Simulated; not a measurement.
The cost of calculations on CsGeCl3

The system is a crystal of composition CsGeCl3. A relaxation of cell and atoms at the r²SCAN+rVV10 level (10 atoms, 6×6×2 k mesh) needed 2.4 min, on 4 threads of an Arm Neoverse V1. Every run below took under five minutes.

Starting cell: 10 atoms, space group Cmcm, edges of 7.217, 7.217 and 10.329 Å, angles of 90°, 90° and 147.7°, 28.72 Å³ per atom. Relaxation of cell and atoms, computed with an electronic-structure code. Settings: plane waves to 500 eV with PAW; a 6×6×2 k mesh; no spin polarisation. r²SCAN+rVV10 took 2.4 min on 4 threads of an Arm Neoverse V1. Result: relaxed volume 28.84 Å³/atom, gap 2.63 eV.

Starting cell: 10 atoms, space group Cmcm, edges of 7.498, 7.498 and 10.340 Å, angles of 90°, 90° and 145.9°, 32.59 Å³ per atom. Relaxation of cell and atoms, run with an electronic-structure code. Further output: fields on a grid. Settings: plane waves to 420 eV with PAW; a 6×6×2 k mesh; no spin polarisation. PBEsol took 87 s on 4 threads of an Arm Neoverse V1. Result: relaxed volume 28.72 Å³/atom, gap 2.32 eV.

The r²SCAN+rVV10 run was launched with:
    dft run input.yaml --threads 4 --pin off --max-ram 4608MiB --backend cpu --events-out ev --progress --plain --runs-dir out

Times are wall-clock times, each measured once on a host shared with other jobs, which makes it rough. The times of the program are those of a development build of December 2026. Gaps are read on the k mesh, which can miss the band edges. Results belong to these settings; their convergence is not shown here.
